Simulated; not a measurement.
# B2SiNH3 at 2 levels of theory: results, times and hardware

B2SiNH3 has 7 atoms, and is taken here as neutral and with spin multiplicity 1. A run at the CCSD(T)/def2-TZVP level (148 basis functions) finished in 29 s, on 1 thread of an Arm Neoverse V1. Every run below took under a minute.

Neighbour distances: Si–N 1.89 Å, B–Si 1.98 to 2.40 Å, B–N 1.35 to 1.42 Å, B–H 1.19 to 1.21 Å. Single points, run with an electronic-structure code. Each one ran with 1 thread of an Arm Neoverse V1.

| Method | Basis | Energy (hartree) | Correlation energy (hartree) | HOMO–LUMO gap (eV) | Dipole (D) | Wall time | Notes |
| --- | --- | --- | --- | --- | --- | --- | --- |
| PBE0 | def2-TZVPD (181 functions) | −395.51752 | – | 4.22 | 1.45 | 8.4 s | also forces |
| CCSD(T) | def2-TZVP (148 functions) | −395.07532 | −0.55797 | – | – | 29 s | 8 frozen orbitals |

No cost ratio is given, since the runs differ in settings.

The CCSD(T)/def2-TZVP run was launched with `dft run input.yaml --threads 1 --pin off --max-ram 2610MiB --events-out events.jsonl --progress --plain --runs-dir runs`.

Times are wall-clock times, each measured once on a shared host, where other jobs can slow it. The times of the program are those of a development build of December 2026. Unless noted, its times include a search for a lower state from other starts. The results hold for the settings shown, and need not be converged.
